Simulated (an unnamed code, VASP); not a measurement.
# The cost of calculations on WS2

The system is a crystal of composition WS2.

Cell: 12 atoms, space group P-3m1, edges of 3.183, 3.183 and 35.181 Å, angles of 90°, 90° and 120°, 25.73 Å³ per atom. Single points, run with the unnamed code. Settings: a 6×6×1 k mesh; no spin polarisation.

| Method | Basis | Gap (eV) | Pressure (GPa) | Largest force (eV/Å) | Wall time | Hardware | Notes |
| --- | --- | --- | --- | --- | --- | --- | --- |
| PBE | PAW, 420 eV | 1.32 | 1.2 | 0.238 | 3.0 s | 4 threads, Intel Xeon Platinum 8375C (Ice Lake) | also forces and stress |
| r²SCAN | PAW (an earlier set), 500 eV | 1.41 | −0.2 | 0.157 | 4.9 s | 8 threads, Intel Xeon Platinum 8488C (Sapphire Rapids) | also forces and stress |
| HSE06 | PAW, 420 eV | 1.80 | – | 0.368 | 64 s | 1 × NVIDIA H100 + 2 threads, AMD EPYC 7R13 (Zen 3) | also forces, stress and bands on a path |
| PBE0 | PAW, 420 eV | 2.45 | – | 0.357 | 66 s | 1 × NVIDIA H100 + 2 threads, AMD EPYC 7R13 (Zen 3) | also forces, stress, bands on a path and fields on a grid |
| G₀W₀@PBEsol | PAW, 420 eV | 1.74 | – | – | 23 s | 1 × NVIDIA H100 + 2 threads, AMD EPYC 7R13 (Zen 3) | 598 empty bands; screening to 90 eV; contour deformation |

No ratio to PBE is drawn for the higher levels, since the runs differ in hardware and settings. From PBE to HSE06 the gap goes from 1.32 to 1.80 eV. The 1.74 eV of G₀W₀@PBEsol is a quasiparticle gap; its starting point has 1.30 eV.

Starting cell: 6 atoms, space group P6_3/mmc, edges of 3.184, 3.184 and 12.978 Å, angles of 90°, 90° and 120°, 18.99 Å³ per atom. Relaxations of cell and atoms, run with the unnamed code. Settings: a 12×12×2 k mesh; no spin polarisation.

| Method | Basis | Relaxed volume (Å³/atom) | Gap (eV) | Wall time | Hardware |
| --- | --- | --- | --- | --- | --- |
| PBE | PAW, 420 eV | 21.81 | 1.63 | 15 s | 8 threads, Intel Xeon Platinum 8259CL (Cascade Lake) |
| r²SCAN | PAW, 500 eV | 19.09 | 1.37 | 13 s | 8 threads, AMD EPYC 7R43 (Zen 3) |
| HSE06 | PAW, 420 eV | 20.83 | 2.17 | 13 min | 8 threads, Intel Xeon Platinum 8259CL (Cascade Lake) |

No ratio to PBE is drawn for r²SCAN or HSE06, because of different hardware or settings or possibly different numbers of steps. The cell relaxes to 20.83 Å³ per atom with HSE06, against 21.81 with PBE.

Another cell: 6 atoms, space group P6_3/mmc, edges of 3.180, 3.180 and 12.500 Å, angles of 90°, 90° and 120°, 18.24 Å³ per atom. Single points, computed with VASP 6.6.1. Settings: no spin polarisation.

| Method | Basis | k mesh | Gap (eV) | Pressure (GPa) | Largest force (eV/Å) | Notes |
| --- | --- | --- | --- | --- | --- | --- |
| RPBE | PAW (S, W_sv), 520 eV | 10×10×3 | 1.19 | 4.8 | 0.202 | also forces and stress |
| r²SCAN | PAW (S, W_sv), 520 eV | 10×10×3 | 1.24 | 0.4 | 0.094 | also forces and stress |
| HSE06 | PAW (S, W_sv), 520 eV | 6×6×2 | 1.59 | −2.7 | 0.406 | PRECFOCK = Fast; also forces and stress |
| G₀W₀@PBE | PAW (S_GW, W_sv_GW), 500 eV | 6×6×2 | 1.41 | – | – | 274 bands; screening to 100 eV; PRECFOCK = Fast |

The gap is 0.05 eV wider with r²SCAN than with RPBE. The 1.41 eV of G₀W₀@PBE is a quasiparticle gap; its starting point has 1.05 eV.

Each step of the G₀W₀@PBE run was launched with `mpirun -np 1 vasp_std > vasp.out`.

Each time is the wall time of a single run on a shared host, where other jobs can slow it. Other jobs may have used the GPU too. The times of the unnamed code are those of a development build of December 2026. Gaps are read on the k mesh, which can miss the band edges. The results hold for the settings shown, and need not be converged.
